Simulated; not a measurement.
# What PBE and r²SCAN cost for K3BiO3

The system is a crystal of composition K3BiO3. A run at the r²SCAN level (7 atoms, 6×6×6 k mesh) needed 33 s, on 1 thread of an Intel Xeon Platinum 8259CL (Cascade Lake). Every run below took under a minute.

Cell: 7 atoms, space group R3m, edges of 5.430 Å, angles of 90.2°, 22.88 Å³ per atom. Single points with forces and stress, run with an electronic-structure code. Settings: no spin polarisation. Each run used 1 thread of an Intel Xeon Platinum 8259CL (Cascade Lake).

| Method | Basis | k mesh | Gap (eV) | Pressure (GPa) | Largest force (eV/Å) | Wall time |
| --- | --- | --- | --- | --- | --- | --- |
| PBE | PAW, 420 eV | 3×3×3 | 1.27 | 0.0 | 0.044 | 3.6 s |
| r²SCAN | PAW, 500 eV | 6×6×6 | 1.18 | −1.9 | 0.421 | 33 s |

No ratio is drawn from the two times, since the runs differ in settings.

The r²SCAN run was launched with `dft run input.yaml --threads 1 --pin off --max-ram 2560MiB --backend cpu --events-out ev --progress --plain --runs-dir out`.

Times are wall-clock times, each measured once on a shared host, where other jobs can slow it. The program was a development build of December 2026, and later builds may differ in speed. Gaps are read on the k mesh, which can miss the band edges. Results belong to these settings; their convergence is not shown here.
